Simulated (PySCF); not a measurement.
# C3HF5OS: results and run times by method

C3HF5OS (SMILES FC(F)OC(=S)C(F)(F)F) has 11 atoms, and is taken here as neutral and with spin multiplicity 1. A TDDFT calculation at the PBE0/def2-SVPD level (233 basis functions) took 48 s in PySCF, on 1 thread of an Arm Neoverse V1.

Neighbour distances include: C–S 1.61 Å, C–F 1.33 to 1.34 Å, C–O 1.34 to 1.38 Å, C–C 1.53 Å. TDDFT calculations with polarisability, computed with PySCF 2.14.0 (with in-house routines). Settings: density fitting. Each one ran with 1 thread of an Arm Neoverse V1.

| Method | Basis | Lowest singlet excitation (eV) | HOMO–LUMO gap (eV) | Wall time | Notes |
| --- | --- | --- | --- | --- | --- |
| B97-D | aug-cc-pVDZ (243 functions) | 2.97 | 2.79 | 28 s | 3 singlets and 5 triplets; Tamm–Dancoff; continuum solvent, chloroform |
| PBE0 | def2-SVPD (233 functions) | 3.04 | 4.87 | 48 s | 6 singlets and 2 triplets; also fields on a grid |

No ratio is drawn from the two times, since the runs differ in settings.

Each time is the wall time of a single run on a shared host, where other jobs can slow it. The results hold for the settings shown, and need not be converged.
